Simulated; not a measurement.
# Timings for Si3NH6F: HF and r²SCAN

Si3NH6F (SMILES F[SiH3].N=[Si]=[SiH2]) has 11 atoms, and is taken here as neutral and with spin multiplicity 1. A run at the r²SCAN-D4/def2-SVP level (112 basis functions) needed 1.4 s, on 2 threads of an Intel Xeon Gold 6455B (Sapphire Rapids).

Neighbour distances include: Si–Si 2.23 Å, Si–F 1.61 Å, Si–N 1.60 Å, Si–H 1.45 to 1.50 Å. No bond of normal length joins SiH3F and Si2NH3, which come within 3.18 Å. Single points, run with an electronic-structure code. Hardware for each run: 2 threads of an Intel Xeon Gold 6455B (Sapphire Rapids).
- r²SCAN-D4 (def2-SVP, 112 functions; no search from other starts): 1.4 s; energy −1026.07466 hartree, HOMO–LUMO gap 2.80 eV
- HF (STO-3G, 43 functions): 0.25 s; energy −1011.89940 hartree

No cost ratio is given, since the runs differ in settings.

The r²SCAN-D4/def2-SVP run was launched with `dft run input.yaml --threads 2 --pin off --max-ram 4350MiB --events-out events.jsonl --progress --plain --runs-dir runs`.

Times are wall-clock times, each measured once on a host shared with other jobs, which makes it rough. The program was a development build of December 2026, and later builds may differ in speed. Unless noted, its times include a search for a lower state from other starts. The results hold for the settings shown, and need not be converged.
